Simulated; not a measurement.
# How long does CCSD(T) take for CdCl4?

CdCl4 has 5 atoms, and is taken here as neutral and with spin multiplicity 1. A run at the CCSD(T)/def2-TZVP level (188 basis functions) needed 99 s, on 4 threads of an Arm Neoverse V2, building on an earlier run. Every run below took under five minutes.

Neighbour distances: Cd–Cl 2.28 to 2.96 Å, Cl–Cl 2.06 Å. Single points, run with an electronic-structure code. Settings: no search from other starts. Hardware for each run: 4 threads of an Arm Neoverse V2.

| Method | Basis | Energy (hartree) | Correlation energy (hartree) | HOMO–LUMO gap (eV) | Dipole (D) | Wall time | Notes |
| --- | --- | --- | --- | --- | --- | --- | --- |
| LDA | def2-TZVP (188 functions) | −2002.45730 | – | 2.80 | – | 0.90 s | core potential; started from an earlier run |
| PBE-D4 | def2-TZVP (188 functions) | −2007.95077 | – | 2.89 | 0.37 | 1.9 s | core potential; started from an earlier run; also forces |
| r²SCAN-D4 | def2-TZVP (188 functions) | −2008.62555 | – | 3.25 | – | 3.8 s | core potential; started from an earlier run |
| HF | STO-3G (63 functions) | −7230.07309 | – | 11.49 | – | 0.30 s |  |
| LC-ωPBE | def2-TZVP (188 functions) | −2008.19665 | – | 10.24 | – | 2.2 s | core potential; started from an earlier run |
| PBE0-D4 | def2-TZVP (188 functions) | −2008.07995 | – | 5.19 | – | 2.9 s | core potential; started from an earlier run |
| PBE-QIDH | def2-TZVP (188 functions) | −2007.61338 | – | – | – | 4.6 s | 20 frozen orbitals; core potential; started from an earlier run |
| RPA@PBE | def2-TZVP (188 functions) | −2006.78031 | −1.88620 | – | – | 3.7 s | 20 frozen orbitals; core potential; started from an earlier run |
| CCSD(T) | def2-TZVP (188 functions) | −2006.30744 | −1.33209 | – | – | 99 s | 20 frozen orbitals; core potential; started from an earlier run |

No ratio to PBE-D4/def2-TZVP is drawn for the higher levels, since the runs differ in settings.

The CCSD(T)/def2-TZVP run was launched with `dft run in.yaml --threads 4 --pin off --events-out ev --progress --plain --max-ram 4787MiB`.

Times are wall-clock times, each measured once on a host shared with other jobs, which makes it rough. The program was a development build of December 2026, and later builds may differ in speed. Results belong to these settings; their convergence is not shown here.
